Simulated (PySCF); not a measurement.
# C5H10NP: results and run times by method

C5H10NP (SMILES CP1(=N)CC=CC1) has 17 atoms, and is taken here as neutral and with spin multiplicity 1. An NMR calculation at the PBE0/pcSseg-1 level (176 basis functions) needed 19 s in PySCF, on 1 thread of an Arm Neoverse V2.

Neighbour distances include: P–N 1.56 Å, C–P 1.81 to 1.87 Å, C–C 1.33 to 1.49 Å, N–H 1.01 Å. NMR calculations, run with PySCF 2.14.0 (with in-house routines). Settings: density fitting. Hardware for each run: 1 thread of an Arm Neoverse V2.
- OLYP (pcseg-1, 152 functions): 22 s; mean C shielding 122.0 ppm, mean H shielding 29.36 ppm, HOMO–LUMO gap 4.14 eV
- PBE0 (pcSseg-1, 176 functions; also field gradients): 19 s; mean C shielding 114.4 ppm, mean H shielding 29.19 ppm, HOMO–LUMO gap 6.30 eV

No ratio is drawn from the two times, since the runs differ in settings.

Times are wall-clock times, each measured once on a shared host, where other jobs can slow it. The results hold for the settings shown, and need not be converged.
